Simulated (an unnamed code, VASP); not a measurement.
# K2AuH3: results and run times by method

The system is a crystal of composition K2AuH3. A relaxation of cell and atoms at the r²SCAN+rVV10 level (6 atoms, 12×12×4 k mesh) took 64 s in the unnamed code, on 2 threads of an Intel Xeon Platinum 8488C (Sapphire Rapids).

Starting cell: 6 atoms, space group P-6m2, edges of 3.621, 3.621 and 8.297 Å, angles of 90°, 90° and 120°, 15.70 Å³ per atom. Relaxation of cell and atoms, computed with the unnamed code. Further output: fields on a grid. Settings: plane waves to 500 eV with PAW; a 12×12×4 k mesh; no spin polarisation. r²SCAN+rVV10 took 64 s on 2 threads of an Intel Xeon Platinum 8488C (Sapphire Rapids). Result: relaxed volume 15.84 Å³/atom, no gap.

The cell is the same as at the start above. Single point with forces and stress, computed with VASP 6.6.1. Settings: plane waves to 520 eV with PAW (Au, H, K_sv); a 6×6×4 k mesh; no spin polarisation; PBEsol. Result: no gap, pressure 0.0 GPa, largest force 0.008 eV/Å.

The r²SCAN+rVV10 run was launched with `dft run input.yaml --threads 2 --pin off --max-ram 2211MiB --backend cpu --events-out ev --progress --plain --runs-dir out`.

Times are wall-clock times, each measured once on a shared host, where other jobs can slow it. The times of the unnamed code are those of a development build of December 2026. Results belong to these settings; their convergence is not shown here.
